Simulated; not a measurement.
# How long does HSE06 take for Ba7CaZr8O24?

The system is a supercell of composition Ba7CaZr8O24 with a charge of +1 per cell. A relaxation of the atoms at the HSE06 level (40 atoms, 1×1×1 shifted k mesh) took 59 s, on one NVIDIA GB200 GPU and 8 threads of an Arm Neoverse V2. Every run below took under five minutes.

Starting cell: 40 atoms, edges of 8.362 Å, angles of 90°, 14.62 Å³ per atom. Relaxation of the atoms, computed with an electronic-structure code. Further output: populations and analysis of states. Settings: plane waves to 420 eV with PAW; a 1×1×1 shifted k mesh; spin-polarised; symmetry off. HSE06 took 59 s on one NVIDIA GB200 GPU and 8 threads of an Arm Neoverse V2. Result: gap 1.13 eV, net moment 1.00 μB.

At one k point in this cell, the results of HSE06 may be off.

Starting cell: 40 atoms, edges of 8.362 Å, angles of 90°, 14.62 Å³ per atom. Its atoms' positions may differ from those above. Relaxation of the atoms, run with an electronic-structure code. Further output: populations. Settings: plane waves to 420 eV with PAW; a 1×1×1 shifted k mesh; spin-polarised; symmetry off. PBEsol took 13 s on one NVIDIA GB200 GPU and 8 threads of an Arm Neoverse V2. Result: gap 0.03 eV, net moment 1.00 μB.

The HSE06 run was launched with `dft run in.yaml --threads 8 --pin off --max-ram 118750MiB --runs-dir r --events-out ev --progress --plain --backend cuda --devices 0, --max-vram 170GiB`.

Times are wall-clock times, each measured once on a shared host, where other jobs can slow it. Other jobs may have used the GPU too. The program was a development build of December 2026, and later builds may differ in speed. With spin, its times can include a search for a lower state. Gaps lie between the cell's highest filled and lowest empty level on the k mesh. The 1×1×1 mesh is coarse, and a denser one would cost more. The results hold for the settings shown, and need not be converged.
